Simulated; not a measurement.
Timings for CH2F2MgO: PBE0, CCSD(T) and more

CH2F2MgO (SMILES C=[O+][Mg-]([F])[F]) has 7 atoms, and is taken here as neutral and with spin multiplicity 1. A run at the CCSD(T)/def2-SVP level (84 basis functions) needed 9.9 s, on 1 thread of an Intel Xeon Platinum 8375C (Ice Lake). Every run below took under a minute.

Neighbour distances: Mg–F 1.77 to 1.79 Å, Mg–O 2.10 Å, C–O 1.22 Å, C–H 1.11 Å. Single points, computed with an electronic-structure code. Each one ran with 1 thread of an Intel Xeon Platinum 8375C (Ice Lake).

Method   Basis                       Energy (hartree)  Correlation energy (hartree)  HOMO–LUMO gap (eV)  Dipole (D)  Wall time  Notes
PBE0     def2-TZVPD (210 functions)  −514.14527        –                             6.22                5.87        8.7 s      also forces
MP2      def2-TZVPP (184 functions)  −513.76196        −1.10171                      –                   –           5.7 s      5 frozen orbitals
CCSD(T)  def2-SVP (84 functions)     −512.96911        −0.76385                      –                   –           9.9 s      5 frozen orbitals

No ratio to PBE0/def2-TZVPD is drawn for MP2/def2-TZVPP or CCSD(T)/def2-SVP, since the runs differ in settings.

The CCSD(T)/def2-SVP run was launched with:
    dft run input.yaml --threads 1 --pin off --max-ram 2610MiB --events-out events.jsonl --progress --plain --runs-dir runs

Each time is the wall time of a single run on a host shared with other jobs, which makes it rough. The times of the program are those of a development build of December 2026. Unless noted, its times include a search for a lower state from other starts. Results belong to these settings; their convergence is not shown here.
